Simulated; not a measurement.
# What PBE and HSE06 cost for Cd35HS36

The system is a supercell of composition Cd35HS36 with a charge of −1 per cell. A run at the HSE06 level (72 atoms, 1×1×1 shifted k mesh) took 46 s, on one NVIDIA H100 GPU and 4 threads of an AMD EPYC 7R13 (Zen 3), building on an earlier run. Every run below took under a minute.

Cell: 72 atoms, edges of 12.492, 12.492 and 13.535 Å, angles of 90°, 90° and 120°, 25.40 Å³ per atom. Single points with forces, computed with an electronic-structure code. Settings: no spin polarisation. Each run used one NVIDIA H100 GPU and 4 threads of an AMD EPYC 7R13 (Zen 3).
- PBE (plane waves to 420 eV with PAW (an earlier set); 2×2×2 shifted mesh; started from an earlier run; also populations and analysis of states): 17 s; gap 1.83 eV, largest force 0.036 eV/Å
- r²SCAN (plane waves to 500 eV with PAW (an earlier set); 1×1×1 shifted mesh): 7.8 s; gap 2.69 eV, largest force 0.226 eV/Å
- HSE06 (plane waves to 420 eV with PAW (an earlier set); 1×1×1 shifted mesh; started from an earlier run; also populations and analysis of states): 46 s; gap 3.30 eV, largest force 0.288 eV/Å

No ratio to PBE is drawn for r²SCAN or HSE06, since the runs differ in settings.

Times are wall-clock times, each measured once on a shared host, where other jobs can slow it. Other jobs may have used the GPU too. The times of the program are those of a development build of December 2026. Gaps lie between the cell's highest filled and lowest empty level on the k mesh. Results belong to these settings; their convergence is not shown here.
